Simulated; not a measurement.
GaB10 at 8 levels of theory: results, times and hardware

GaB10 has 11 atoms, and is taken here with a charge of −1 and with spin multiplicity 1. A run at the RPA@PBE/def2-SVPD level (238 basis functions) finished in 18 s, on 4 threads of an Arm Neoverse V1, building on an earlier run.

Neighbour distances: Ga–B 2.14 to 2.42 Å, B–B 1.52 to 1.96 Å. Single points, run with an electronic-structure code. Settings: no search from other starts. Each run used 4 threads of an Arm Neoverse V1.

Method     Basis                       Energy (hartree)  Correlation energy (hartree)  HOMO–LUMO gap (eV)  Wall time  Notes
PBE-D4     def2-SVPD (238 functions)   −2172.18840       –                             1.33                6.0 s      started from an earlier run
r²SCAN-D4  def2-TZVPD (424 functions)  −2173.17022       –                             1.56                22 s       started from an earlier run
HF         6-31G (117 functions)       −2169.39522       –                             7.20                1.4 s
B3LYP-D4   6-31G (117 functions)       −2172.91307       –                             2.66                3.0 s
PBE0-D4    def2-SVPD (238 functions)   −2172.25121       –                             2.79                8.0 s      started from an earlier run
B2PLYP     def2-TZVPD (424 functions)  −2172.69933       –                             –                   46 s       19 frozen orbitals; started from an earlier run
MP2        def2-SVPD (238 functions)   −2170.52138       −1.12038                      –                   9.5 s      19 frozen orbitals; started from an earlier run
RPA@PBE    def2-SVPD (238 functions)   −2171.00313       −1.67931                      –                   18 s       19 frozen orbitals; started from an earlier run

On like hardware and at like settings, B3LYP-D4/6-31G took about 2.2 times as long as HF/6-31G. No ratio to HF/6-31G is drawn for the other higher levels, since the runs differ in settings.

The RPA@PBE/def2-SVPD run was launched with:
    dft run in.yaml --threads 4 --pin off --events-out ev --progress --plain --max-ram 4787MiB

Times are wall-clock times, each measured once on a host shared with other jobs, which makes it rough. The program was a development build of December 2026, and later builds may differ in speed. Results belong to these settings; their convergence is not shown here.
